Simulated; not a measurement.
How long does CCSD(T) take for CH8InN?

CH8InN (SMILES [CH3][InH2-][NH3+]) has 11 atoms, and is taken here as neutral and with spin multiplicity 1. A run at the CCSD(T)/def2-SVP level (94 basis functions) needed 6.3 s, on 2 threads of an Arm Neoverse V1. Every run below took under ten seconds.

Neighbour distances include: In–N 2.41 Å, In–C 2.18 Å, In–H 1.75 Å, N–H 1.02 Å. Single points, computed with an electronic-structure code. Settings: core potential. Each one ran with 2 threads of an Arm Neoverse V1.

Method   Basis                       Energy (hartree)  Correlation energy (hartree)  HOMO–LUMO gap (eV)  Dipole (D)  Wall time  Notes
PBE0     def2-TZVPD (202 functions)  −287.71342        –                             6.10                4.51        6.0 s      also forces
MP2      def2-TZVPP (224 functions)  −286.93844        −0.72623                      –                   –           4.2 s      6 frozen orbitals
CCSD(T)  def2-SVP (94 functions)     −286.59565        −0.50304                      –                   –           6.3 s      6 frozen orbitals

No ratio to PBE0/def2-TZVPD is drawn for MP2/def2-TZVPP or CCSD(T)/def2-SVP, since the runs differ in settings.

Another geometry was used too. Neighbour distances include: In–N 2.41 Å, In–C 2.20 Å, In–H 1.71 Å, N–H 1.02 Å. Single point, run with an electronic-structure code. Settings: def2-SVP (94 functions); no search from other starts; core potential. r²SCAN-D4 took 1.7 s on 2 threads of an Arm Neoverse V1. Result: energy −287.71904 hartree, HOMO–LUMO gap 5.76 eV.

The CCSD(T)/def2-SVP run was launched with:
    dft run input.yaml --threads 2 --pin off --max-ram 5220MiB --events-out events.jsonl --progress --plain --runs-dir runs

Times are wall-clock times, each measured once on a shared host, where other jobs can slow it. The program was a development build of December 2026, and later builds may differ in speed. Unless noted, its times include a search for a lower state from other starts. Results belong to these settings; their convergence is not shown here.
